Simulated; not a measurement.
# The cost of calculations on Sn8S15

The system is a supercell of composition Sn8S15 with a charge of +2 per cell. A run at the HSE06 level (23 atoms, 1×1×1 shifted k mesh) took 26 s, on 8 threads of an Arm Neoverse V1, building on an earlier run. Every run below took under a minute.

Cell: 23 atoms, edges of 7.264, 7.264 and 11.402 Å, angles of 90°, 90° and 120°, 22.65 Å³ per atom. Single points with forces, run with an electronic-structure code. Settings: a 1×1×1 shifted k mesh; no spin polarisation. Hardware for each run: 8 threads of an Arm Neoverse V1.
- PBE (plane waves to 550 eV with PAW (an earlier set)): 4.3 s; gap 0.94 eV, largest force 0.029 eV/Å
- r²SCAN (plane waves to 500 eV with PAW (an earlier set)): 5.4 s; gap 1.10 eV, largest force 0.416 eV/Å
- HSE06 (plane waves to 420 eV with PAW (an earlier set); started from an earlier run; also populations and analysis of states): 26 s; largest force 0.585 eV/Å

No ratio to PBE is drawn for r²SCAN or HSE06, since the runs differ in settings. At one k point in this cell, the results of HSE06 may be off.

The HSE06 run was launched with `dft run input.yaml --threads 8 --pin off --max-ram 18841MiB --backend cpu --events-out ev --progress --plain --runs-dir out`.

Times are wall-clock times, each measured once on a shared host, where other jobs can slow it. The program was a development build of December 2026, and later builds may differ in speed. Gaps lie between the cell's highest filled and lowest empty level on the k mesh. The 1×1×1 mesh is coarse, and a denser one would cost more. The results hold for the settings shown, and need not be converged.
